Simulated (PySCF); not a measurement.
# The cost of calculations on C3H11NOSi2

C3H11NOSi2 (SMILES OCC1C[SiH2]N[SiH2]1) has 18 atoms, and is taken here as neutral and with spin multiplicity 1. An NMR calculation at the PBE0/pcSseg-1 level (188 basis functions) needed 36 s in PySCF, on 1 thread of an Arm Neoverse V1. Every run below took under a minute.

Neighbour distances include: Si–N 1.74 to 1.75 Å, Si–C 1.89 to 1.90 Å, C–O 1.41 Å, C–C 1.52 to 1.54 Å. NMR calculations, computed with PySCF 2.14.0 (with in-house routines). Settings: pcSseg-1 (188 functions); density fitting. Hardware for each run: 1 thread of an Arm Neoverse V1.
- CAM-B3LYP: 45 s; mean C shielding 146.8 ppm, mean H shielding 28.62 ppm, HOMO–LUMO gap 10.17 eV
- PBE0 (continuum solvent, methanol): 36 s; mean C shielding 149.2 ppm, mean H shielding 28.32 ppm, HOMO–LUMO gap 7.86 eV

No cost ratio is given, since the runs differ in settings.

Times are wall-clock times, each measured once on a host shared with other jobs, which makes it rough. Results belong to these settings; their convergence is not shown here.
